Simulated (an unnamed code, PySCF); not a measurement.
# How long does PBE0 take for CH7FSeSi2?

CH7FSeSi2 (SMILES F[SiH2]C[Se][SiH3]) has 12 atoms, and is taken here as neutral and with spin multiplicity 1. An NMR calculation at the PBE0/pcSseg-1 level (158 basis functions) needed 59 s in PySCF, on 1 thread of an AMD EPYC.

Neighbour distances include: Si–Se 2.28 Å, C–Se 1.98 Å, Si–F 1.61 Å, Si–C 1.90 Å. Single points, run with the unnamed code. Each one ran with 4 threads of an Arm Neoverse V1.
- r²SCAN-D4 (def2-SVP, 131 functions; no search from other starts): energy −3122.05625 hartree
- HF (STO-3G, 53 functions): energy −3084.34170 hartree

Neighbour distances include: Si–Se 2.28 Å, C–Se 1.98 Å, Si–F 1.61 Å, Si–C 1.90 Å. NMR calculation with field gradients, computed with PySCF 2.14.0 (with in-house routines). Settings: pcSseg-1 (158 functions); density fitting. PBE0 took 59 s on 1 thread of an AMD EPYC. Result: mean C shielding 173.8 ppm, mean H shielding 27.70 ppm, HOMO–LUMO gap 6.38 eV.

The r²SCAN-D4/def2-SVP run was launched with `dft run input.yaml --threads 4 --pin off --max-ram 7830MiB --events-out events.jsonl --progress --plain --runs-dir runs`.

Each time is the wall time of a single run on a host shared with other jobs, which makes it rough. The results hold for the settings shown, and need not be converged.
